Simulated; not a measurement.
# Timings for BSi63C63: PBE, HSE06 and more

The system is a supercell of composition BSi63C63 with a charge of −1 per cell. A run at the HSE06 level (127 atoms, 1×1×1 shifted k mesh) finished in 73 s, on one NVIDIA H100 GPU and 4 threads of an AMD EPYC 7R13 (Zen 3), building on an earlier run. Every run below took under five minutes.

Cell: 127 atoms, edges of 12.388 Å, angles of 60°, 10.58 Å³ per atom. Single points with forces, run with an electronic-structure code. Settings: spin-polarised; total moment held. Hardware for each run: one NVIDIA H100 GPU and 4 threads of an AMD EPYC 7R13 (Zen 3).
- PBE (plane waves to 420 eV with PAW (an earlier set); 2×2×2 shifted mesh; started from an earlier run; also populations, field gradients and analysis of states): 28 s; no gap, largest force 0.413 eV/Å, net moment 2.00 μB
- r²SCAN (plane waves to 500 eV with PAW (an earlier set); 2×2×2 shifted mesh): 9.5 s; no gap, largest force 0.594 eV/Å, net moment 2.00 μB
- HSE06 (plane waves to 420 eV with PAW (an earlier set); 1×1×1 shifted mesh; started from an earlier run; also populations, field gradients and analysis of states): 73 s; largest force 0.155 eV/Å

No ratio to PBE is drawn for r²SCAN or HSE06, since the runs differ in settings. At one k point in this cell, the results of HSE06 may be off.

Times are wall-clock times, each measured once on a host shared with other jobs, which makes it rough. Other jobs may have used the GPU too. The times of the program are those of a development build of December 2026. With spin, its times can include a search for a lower state. Results belong to these settings; their convergence is not shown here.
